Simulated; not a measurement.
Al3Si at 2 levels of theory: results, times and hardware

The system is a crystal of composition Al3Si. A relaxation of cell and atoms at the r²SCAN level (4 atoms, 10×10×10 k mesh) finished in 18 s, on 1 thread of a virtual AMD Turin (Zen 5). Every run below took under a minute.

Starting cell: 4 atoms, space group Pm-3m, edges of 3.943 Å, angles of 90°, 15.32 Å³ per atom. Relaxation of cell and atoms, computed with an electronic-structure code. Settings: plane waves to 500 eV with PAW; a 10×10×10 k mesh; no spin polarisation. r²SCAN took 18 s on 1 thread of a virtual AMD Turin (Zen 5). Result: relaxed volume 15.30 Å³/atom, no gap.

Starting cell: 4 atoms, space group Pm-3m, edges of 3.973 Å, angles of 90°, 15.67 Å³ per atom. Relaxation of cell and atoms, computed with an electronic-structure code. Settings: plane waves to 420 eV with PAW; a 12×12×12 k mesh; no spin polarisation. PBE took 16 s on 1 thread of an Arm Neoverse V1. Result: relaxed volume 15.91 Å³/atom, no gap.

The r²SCAN run was launched with:
    dft run input.yaml --threads 1 --pin off --max-ram 2560MiB --backend cpu --events-out ev --progress --plain --runs-dir out

Times are wall-clock times, each measured once on a shared host, where other jobs can slow it. The times of the program are those of a development build of December 2026. The results hold for the settings shown, and need not be converged.
